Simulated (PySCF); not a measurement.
# C2H4CaO: results and run times by method

C2H4CaO has 8 atoms, and is taken here with a charge of +2 and with spin multiplicity 1. A run at the PBE0-D3(BJ)/def2-TZVP level (153 basis functions) needed 3.1 s in PySCF, on 1 thread of an Arm Neoverse V2. Every run below took under a minute.

Neighbour distances: Ca–O 2.10 Å, C–O 1.49 Å, C–C 1.45 Å, C–H 1.10 Å. Single points, computed with PySCF 2.14.0 (with in-house routines). Settings: def2-TZVP (153 functions); density fitting. Each one ran with 1 thread of an Arm Neoverse V2.
- BLYP-D3(BJ): 7.1 s; energy −830.83475 hartree, HOMO–LUMO gap 4.46 eV
- OPBE: 7.0 s; energy −830.81775 hartree, HOMO–LUMO gap 4.64 eV
- M06-L: 13 s; energy −830.84556 hartree, HOMO–LUMO gap 5.58 eV
- B97-2: 3.1 s; energy −830.89671 hartree, HOMO–LUMO gap 6.83 eV
- BHandHLYP: 3.0 s; energy −830.79218 hartree, HOMO–LUMO gap 9.00 eV
- PBE0-D3(BJ): 3.1 s; energy −830.51834 hartree, HOMO–LUMO gap 7.10 eV

At the same numerical settings on the same kind of machine, PBE0-D3(BJ) took about 0.43 times as long as BLYP-D3(BJ). A ratio under one can come from fewer iterations or a quieter host. No ratio to BLYP-D3(BJ) is drawn for M06-L or BHandHLYP, because of different settings or a very short run.

Times are wall-clock times, each measured once on a host shared with other jobs, which makes it rough. Results belong to these settings; their convergence is not shown here.
